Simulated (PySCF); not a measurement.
# Timings for C6H10NOP: mPW1PW91 and PBE0

C6H10NOP (SMILES CC=C[PH](=O)CCC#N) has 19 atoms, and is taken here as neutral and with spin multiplicity 1. An NMR calculation at the PBE0/pcSseg-1 level (210 basis functions) took 32 s in PySCF, on 1 thread of an Arm Neoverse V2. Every run below took under a minute.

Neighbour distances include: P–O 1.50 Å, C–P 1.80 to 1.83 Å, C–N 1.16 Å, C–C 1.34 to 1.53 Å. NMR calculations, computed with PySCF 2.14.0 (with in-house routines). Settings: pcSseg-1 (210 functions); density fitting. Hardware for each run: 1 thread of an Arm Neoverse V2.
- PBE0 (continuum solvent, methanol): 32 s; mean C shielding 105.1 ppm, mean H shielding 27.63 ppm, HOMO–LUMO gap 7.10 eV
- mPW1PW91: 27 s; mean C shielding 105.4 ppm, mean H shielding 27.90 ppm, HOMO–LUMO gap 6.83 eV

No ratio is drawn from the two times, since the runs differ in settings.

Times are wall-clock times, each measured once on a host shared with other jobs, which makes it rough. Results belong to these settings; their convergence is not shown here.
